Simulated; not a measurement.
# C3H4N2OS at 2 levels of theory: results, times and hardware

C3H4N2OS (SMILES COc1nncs1) has 11 atoms, and is taken here as neutral and with spin multiplicity 1. A run at the r²SCAN-D4/def2-SVP level (122 basis functions) needed 2.6 s, on 2 threads of an Intel Xeon at 2.7 GHz. Every run below took under ten seconds.

Neighbour distances include: C–S 1.75 to 1.76 Å, C–O 1.32 to 1.42 Å, N–N 1.33 Å, C–N 1.27 to 1.29 Å. Single points, run with an electronic-structure code. Hardware for each run: 2 threads of an Intel Xeon at 2.7 GHz.
- r²SCAN-D4 (def2-SVP, 122 functions; no search from other starts): 2.6 s; energy −699.06206 hartree
- HF (STO-3G, 43 functions): 0.42 s; energy −689.00476 hartree

No ratio is drawn from the two times, since the runs differ in settings.

The r²SCAN-D4/def2-SVP run was launched with `dft run input.yaml --threads 2 --pin off --max-ram 4350MiB --events-out events.jsonl --progress --plain --runs-dir runs`.

Each time is the wall time of a single run on a shared host, where other jobs can slow it. The program was a development build of December 2026, and later builds may differ in speed. Unless noted, its times include a search for a lower state from other starts. The results hold for the settings shown, and need not be converged.
